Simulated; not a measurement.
# What PBE and CCSD(T) cost for Cu3H4

Cu3H4 has 7 atoms, and is taken here as neutral and with spin multiplicity 2. A run at the CCSD(T)/def2-SVP level (113 basis functions) needed 52 s, on 4 threads of an Arm Neoverse V1, building on an earlier run. Every run below took under a minute.

Neighbour distances: Cu–Cu 2.28 to 2.39 Å, Cu–H 1.53 to 1.90 Å. Single points, computed with an electronic-structure code. Settings: unrestricted; no search from other starts; started from an earlier run. Hardware for each run: 4 threads of an Arm Neoverse V1.

| Method | Basis | Energy (hartree) | Correlation energy (hartree) | Dipole (D) | Wall time | Notes |
| --- | --- | --- | --- | --- | --- | --- |
| LDA | def2-TZVP (159 functions) | −4915.61199 | – | – | 1.9 s |  |
| PBE-D4 | def2-TZVP (159 functions) | −4923.19853 | – | 4.95 | 4.2 s | also forces |
| r²SCAN-D4 | def2-TZVP (159 functions) | −4923.88553 | – | – | 9.5 s |  |
| PBE0-D4 | def2-TZVP (159 functions) | −4923.16073 | – | – | 7.0 s |  |
| PBE-QIDH | def2-TZVP (159 functions) | −4922.26045 | – | – | 16 s | 27 frozen orbitals |
| CCSD(T) | def2-SVP (113 functions) | −4919.26045 | −0.94694 | – | 52 s | 27 frozen orbitals |

No ratio to PBE-D4/def2-TZVP is drawn for the higher levels, since the runs differ in settings. The T1 diagnostic reaches 0.079, so coupled cluster is less dependable here than usual.

The CCSD(T)/def2-SVP run was launched with `dft run in.yaml --threads 4 --pin off --events-out ev --progress --plain --max-ram 3916MiB`.

Each time is the wall time of a single run on a host shared with other jobs, which makes it rough. The program was a development build of December 2026, and later builds may differ in speed. Results belong to these settings; their convergence is not shown here.
